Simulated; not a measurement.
# What PBE and CCSD(T) cost for CH4BrSi

CH4BrSi has 7 atoms, and is taken here with a charge of +1 and with spin multiplicity 1. A run at the CCSD(T)/def2-TZVPP level (177 basis functions) took 39 s, on 2 threads of an Arm Neoverse V2.

Neighbour distances: Si–Br 2.57 Å, Si–C 1.85 Å, Br–H 1.44 Å, C–H 1.10 Å. Single points, computed with an electronic-structure code. Settings: def2-TZVPP (177 functions). Each run used 2 threads of an Arm Neoverse V2.

| Method | Energy (hartree) | Correlation energy (hartree) | HOMO–LUMO gap (eV) | Wall time | Notes |
| --- | --- | --- | --- | --- | --- |
| PBE-D4 | −2903.27914 | – | – | 1.7 s |  |
| r²SCAN-D4 | −2903.79405 | – | – | 3.3 s |  |
| B3LYP-D4 | −2903.92775 | – | – | 2.5 s |  |
| PBE0-D4 | −2903.39845 | – | 4.69 | 2.3 s |  |
| ωB97M-V | −2903.67811 | – | – | 8.0 s |  |
| CCSD(T) | −2901.87919 | −0.60746 | – | 39 s | 15 frozen orbitals |

With matching settings and hardware, r²SCAN-D4 took about 1.9 times as long as PBE-D4, ωB97M-V about 4.7 times and CCSD(T) about 23 times.

The CCSD(T) run was launched with `dft run in.yaml --threads 2 --pin off --events-out ev --progress --plain --max-ram 4352MiB`.

Each time is the wall time of a single run on a host shared with other jobs, which makes it rough. The program was a development build of December 2026, and later builds may differ in speed. Unless noted, its times include a search for a lower state from other starts. The results hold for the settings shown, and need not be converged.
